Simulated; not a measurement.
# Timings for PtBi2: PBE and r²SCAN

The system is a crystal of composition PtBi2. A relaxation of cell and atoms at the r²SCAN level (12 atoms, 4×4×4 k mesh) needed 2.6 min, on 2 threads of an Arm Neoverse V2, building on an earlier run. Every run below took under five minutes.

Starting cell: 12 atoms, space group Pa-3, edges of 6.805 Å, angles of 90°, 26.26 Å³ per atom. Relaxation of cell and atoms, computed with an electronic-structure code. Further output: DOS, Bader charges, populations and fields on a grid. Settings: plane waves to 500 eV with PAW; a 4×4×4 k mesh; no spin polarisation; started from an earlier run. r²SCAN took 2.6 min on 2 threads of an Arm Neoverse V2. Result: relaxed volume 25.81 Å³/atom, no gap.

Starting cell: 12 atoms, space group Pa-3, edges of 6.831 Å, angles of 90°, 26.56 Å³ per atom. Relaxation of cell and atoms, run with an electronic-structure code. Settings: plane waves to 420 eV with PAW; a 6×6×6 k mesh; no spin polarisation. PBE-D3(BJ) took 66 s on 4 threads of an Arm Neoverse V2. Result: relaxed volume 25.51 Å³/atom, no gap.

The r²SCAN run was launched with `dft run input.yaml --threads 2 --pin off --max-ram 3584MiB --backend cpu --events-out ev --progress --plain --runs-dir out`.

Times are wall-clock times, each measured once on a shared host, where other jobs can slow it. The times of the program are those of a development build of December 2026. The results hold for the settings shown, and need not be converged.
